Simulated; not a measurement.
# What PBE and CCSDT(Q) cost for AlGeHO

AlGeHO has 4 atoms, and is taken here with a charge of +1 and with spin multiplicity 2. A run at the CCSDT(Q)/cc-pVDZ level (64 basis functions) needed 99 s, on 1 thread of an Arm Neoverse V1.

Neighbour distances: Al–Ge 2.42 Å, Al–O 1.65 Å, O–H 0.95 Å. Single points, run with an electronic-structure code. Settings: cc-pVDZ (64 functions). Each run used 1 thread of an Arm Neoverse V1.

| Method | Energy (hartree) | Correlation energy (hartree) | Wall time | Notes |
| --- | --- | --- | --- | --- |
| PBE | −2394.43196 | – | 3.6 s | unrestricted |
| revPBE | −2394.72745 | – | 3.4 s | unrestricted |
| r²SCAN | −2394.87989 | – | 13 s | unrestricted |
| HF | −2392.47692 | – | 6.0 s | unrestricted |
| B3LYP | −2395.02852 | – | 7.0 s | unrestricted |
| PBE0 | −2394.50422 | – | 4.3 s | unrestricted |
| ωB97M-V | −2394.81885 | – | 20 s | unrestricted |
| B2PLYP | −2394.36836 | – | 7.5 s | 20 frozen orbitals; unrestricted |
| RPA@PBE | −2392.91342 | −0.47191 | 7.0 s | 20 frozen orbitals; unrestricted |
| SC-NEVPT2(9,9) | −2392.74177 | – | 35 s | frozen core; restricted open-shell |
| CCSD(T) | −2392.78938 | −0.31533 | 13 s | 20 frozen orbitals; restricted open-shell |
| CCSDT(Q) | −2392.79127 | −0.31721 | 99 s | 20 frozen orbitals; restricted open-shell |

No ratio to PBE is drawn for the higher levels, because of different settings or searches for a lower state. CCSDT(Q) lies 1.89 millihartree below CCSD(T).

The CCSDT(Q) run was launched with `dft run in.yaml --threads 1 --pin off --events-out ev --progress --plain --max-ram 2393MiB`.

Each time is the wall time of a single run on a host shared with other jobs, which makes it rough. The program was a development build of December 2026, and later builds may differ in speed. Unless noted, its times include a search for a lower state from other starts. Results belong to these settings; their convergence is not shown here.
